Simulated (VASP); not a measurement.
# What PBE and r²SCAN cost for Hf7S

The system is a crystal of composition Hf7S. A run at the r²SCAN level (8 atoms, 6×6×6 k mesh) took 8.8 min in VASP, with 1 MPI rank on an Intel Xeon. Every run below took under ten minutes.

Cell: 8 atoms, space group Pm-3, edges of 5.547 Å, angles of 90°, 21.34 Å³ per atom. Single points with forces and stress, run with VASP 6.6.1. Settings: a 6×6×6 k mesh; no spin polarisation.

| Method | Basis | Gap (eV) | Pressure (GPa) | Largest force (eV/Å) | Wall time | Hardware |
| --- | --- | --- | --- | --- | --- | --- |
| PBE | PAW (Hf_pv, S), 520 eV | none | −0.5 | 0.031 | 3.0 min | 1 MPI rank, Intel Xeon Platinum 8488C (Sapphire Rapids) |
| r²SCAN | PAW (Hf_pv, S), 550 eV | none | −1.8 | 0.180 | 8.8 min | 1 MPI rank, Intel Xeon |

No cost ratio is given, since the runs differ in hardware and settings. The time of r²SCAN includes a first step with PBE, which took 2.6 min.

Each step of the r²SCAN run was launched with `mpirun -np 1 vasp_std > vasp.out`.

Times are wall-clock times, each measured once on a host shared with other jobs, which makes it rough. The results hold for the settings shown, and need not be converged.
